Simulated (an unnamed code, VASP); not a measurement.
# The cost of calculations on YN

The system is a crystal of composition YN. A run at the G₀W₀@PBE level (4 atoms, 6×6×4 k mesh) took 8.7 min in the unnamed code, on 2 threads of an Arm Neoverse V1.

Cell: 4 atoms, space group P6_3/mmc, edges of 4.019, 4.019 and 4.904 Å, angles of 90°, 90° and 120°, 17.15 Å³ per atom. Single points, computed with the unnamed code. Settings: no spin polarisation.

| Method | Basis | k mesh | Gap (eV) | Pressure (GPa) | Correlation energy (eV/atom) | Wall time | Hardware | Notes |
| --- | --- | --- | --- | --- | --- | --- | --- | --- |
| PBE | PAW, 420 eV | 6×6×4 | 0.72 | 0.9 | – | 1.9 s | 4 threads, Arm Neoverse N1 | also forces, stress and fields on a grid |
| r²SCAN | PAW, 500 eV | 6×6×4 | 1.11 | 0.0 | – | 3.0 s | 2 threads, Arm Neoverse V2 | also forces and stress |
| HSE06 | PAW, 420 eV | 6×6×4 | 1.69 | −1.2 | – | 91 s | 2 threads, Arm Neoverse V1 | also forces, stress, bands on a path and fields on a grid |
| PBE0 | PAW, 420 eV | 6×6×4 | 2.37 | −1.1 | – | 91 s | 2 threads, Arm Neoverse V1 | also forces, stress and bands on a path |
| RPA@PBE | norm-conserving potentials, 1240 eV | 6×6×2 | – | – | −13.798 | 18 min | 1 × NVIDIA H100 + 2 threads, AMD EPYC 7R13 (Zen 3) | response to 251 eV, extrapolated; also fields on a grid |
| G₀W₀@HSE06 | PAW, 420 eV | 6×6×4 | 1.85 | – | – | 12 min | 2 threads, Arm Neoverse V1 | 258 empty bands; screening to 140 eV; contour deformation |
| G₀W₀@LDA | PAW, 420 eV | 6×6×4 | 1.42 | – | – | 9.0 min | 2 threads, Arm Neoverse V1 | 258 empty bands; screening to 140 eV; contour deformation |
| G₀W₀@PBE | PAW, 420 eV | 6×6×4 | 1.37 | – | – | 8.7 min | 2 threads, Arm Neoverse V1 | 258 empty bands; screening to 140 eV; contour deformation |

No ratio to PBE is drawn for the higher levels, since the runs differ in hardware and settings. From PBE to HSE06 the gap goes from 0.72 to 1.69 eV. The 1.85 eV of G₀W₀@HSE06 is a quasiparticle gap; its starting point has 1.69 eV.

The cell is the same as above. Single points, computed with VASP 6.6.1. Settings: a 6×6×2 k mesh; no spin polarisation. Each run used 1 MPI rank on an Intel Xeon Platinum 8375C (Ice Lake).

| Method | Basis | Gap (eV) | Pressure (GPa) | Notes |
| --- | --- | --- | --- | --- |
| PBE | PAW (N, Y_sv), 600 eV | 0.69 | 1.3 | also forces and stress |
| HSE06 | PAW (N, Y_sv), 520 eV | 1.69 | −0.9 | also forces and stress |
| G₀W₀@r²SCAN | PAW (N_GW, Y_sv_GW), 500 eV | 1.14 | – | 195 bands; screening to 60 eV; PRECFOCK = Fast |

The 1.14 eV of G₀W₀@r²SCAN is a quasiparticle gap; its starting point has 1.08 eV.

The starting cell is the same as above. Relaxation of cell and atoms, run with the unnamed code. Settings: plane waves to 420 eV with PAW; a 6×6×4 k mesh; no spin polarisation. HSE06 took 2.3 min on 2 threads of an Arm Neoverse V1. Result: relaxed volume 17.01 Å³/atom, gap 1.68 eV.

Starting cell: 4 atoms, space group P6_3/mmc, edges of 4.027, 4.027 and 4.917 Å, angles of 90°, 90° and 120°, 17.26 Å³ per atom. Relaxations of cell and atoms, run with the unnamed code. Settings: a 6×6×6 k mesh; no spin polarisation. Each one ran with 2 threads of an Arm Neoverse V1.

| Method | Basis | Relaxed volume (Å³/atom) | Gap (eV) | Wall time | Notes |
| --- | --- | --- | --- | --- | --- |
| LDA | PAW, 420 eV | 16.40 | 0.56 | 15 s | also fields on a grid |
| r²SCAN | PAW, 500 eV | 17.15 | 1.11 | 18 s |  |

No ratio is drawn from the two times, since the runs differ in settings.

The G₀W₀@PBE run was launched with `dft run input.yaml --threads 2 --pin off --max-ram 3686MiB --backend cpu --events-out ev --progress --plain --runs-dir out`.

Times are wall-clock times, each measured once on a shared host, where other jobs can slow it. Other jobs may have used the GPU too. The times of the unnamed code are those of a development build of December 2026. Gaps are read on the k mesh, which can miss the band edges. The results hold for the settings shown, and need not be converged.
